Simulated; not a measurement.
# What LDA and CCSD(T) cost for CH7BOSi

CH7BOSi (SMILES COB[SiH3]) has 11 atoms, and is taken here as neutral and with spin multiplicity 1. A run at the CCSD(T)/def2-TZVPP level (233 basis functions) finished in 3.2 min, on 2 threads of an Intel Xeon Platinum 8488C (Sapphire Rapids). Every run below took under five minutes.

Neighbour distances include: B–Si 2.03 Å, C–O 1.42 Å, B–O 1.34 Å, Si–H 1.49 Å. Single points, computed with an electronic-structure code. Each run used 2 threads of an Intel Xeon Platinum 8488C (Sapphire Rapids).

| Method | Basis | Energy (hartree) | Correlation energy (hartree) | HOMO–LUMO gap (eV) | Dipole (D) | Wall time | Notes |
| --- | --- | --- | --- | --- | --- | --- | --- |
| LDA | def2-TZVPP (233 functions) | −429.55333 | – | 4.41 | – | 1.1 s |  |
| BLYP-D4 | def2-TZVPP (233 functions) | −431.91310 | – | 4.62 | – | 2.2 s |  |
| B97M-V | def2-TZVPP (233 functions) | −431.87051 | – | 5.08 | – | 7.0 s |  |
| r²SCAN-D4 | def2-TZVPP (233 functions) | −431.84647 | – | 5.08 | 2.37 | 4.4 s | also forces |
| HSE06-D4 | def2-TZVPP (233 functions) | −431.65249 | – | 5.99 | – | 2.6 s |  |
| PBE0-D4 | def2-TZVPP (233 functions) | −431.66777 | – | 6.77 | – | 2.6 s |  |
| r²SCANh-D4 | def2-TZVPP (233 functions) | −431.83873 | – | 5.89 | – | 3.9 s |  |
| B2PLYP | def2-TZVPP (233 functions) | −431.71836 | – | – | – | 4.4 s | 8 frozen orbitals |
| MP2 | def2-QZVPP (451 functions) | −431.20712 | −0.68609 | – | – | 19 s | 8 frozen orbitals |
| RPA@PBE | def2-TZVPP (233 functions) | −431.57508 | −1.12132 | – | – | 4.5 s | 8 frozen orbitals |
| CCSD(T) | def2-TZVPP (233 functions) | −431.22057 | −0.71549 | – | – | 3.2 min | 8 frozen orbitals |

On like hardware and at like settings, B2PLYP/def2-TZVPP took about 3.8 times as long as LDA/def2-TZVPP, RPA@PBE/def2-TZVPP about 3.9 times and CCSD(T)/def2-TZVPP about 160 times. No ratio to LDA/def2-TZVPP is drawn for r²SCAN-D4/def2-TZVPP or MP2/def2-QZVPP, since the runs differ in settings.

The CCSD(T)/def2-TZVPP run was launched with `dft run in.yaml --threads 2 --pin off --events-out ev --progress --plain --max-ram 4352MiB`.

Times are wall-clock times, each measured once on a host shared with other jobs, which makes it rough. The program was a development build of December 2026, and later builds may differ in speed. Unless noted, its times include a search for a lower state from other starts. The results hold for the settings shown, and need not be converged.
